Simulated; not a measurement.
# How long does r²SCAN take for WBiN3?

The system is a crystal of composition WBiN3. A relaxation of cell and atoms at the r²SCAN+rVV10 level (5 atoms, 8×8×8 k mesh) took 5.3 min, on 2 threads of an Intel Xeon at 2.5 GHz (Skylake/Cascade Lake). Every run below took under ten minutes.

Starting cell: 5 atoms, space group R3m, edges of 8.727 Å, angles of 20.8°, 14.63 Å³ per atom. Relaxation of cell and atoms, computed with an electronic-structure code. Settings: plane waves to 500 eV with PAW; an 8×8×8 k mesh; no spin polarisation. r²SCAN+rVV10 took 5.3 min on 2 threads of an Intel Xeon at 2.5 GHz (Skylake/Cascade Lake). Result: relaxed volume 14.53 Å³/atom, no gap.

Starting cell: 5 atoms, space group R3m, edges of 8.680 Å, angles of 23°, 17.54 Å³ per atom. Relaxation of cell and atoms, run with an electronic-structure code. Further output: fields on a grid. Settings: plane waves to 420 eV with PAW; an 8×8×8 k mesh; no spin polarisation. PBEsol took 3.4 min on 2 threads of an Intel Xeon at 2.5 GHz (Skylake/Cascade Lake). Result: relaxed volume 14.63 Å³/atom, no gap.

The r²SCAN+rVV10 run was launched with `dft run input.yaml --threads 2 --pin off --max-ram 2211MiB --backend cpu --events-out ev --progress --plain --runs-dir out`.

Times are wall-clock times, each measured once on a host shared with other jobs, which makes it rough. The times of the program are those of a development build of December 2026. Results belong to these settings; their convergence is not shown here.
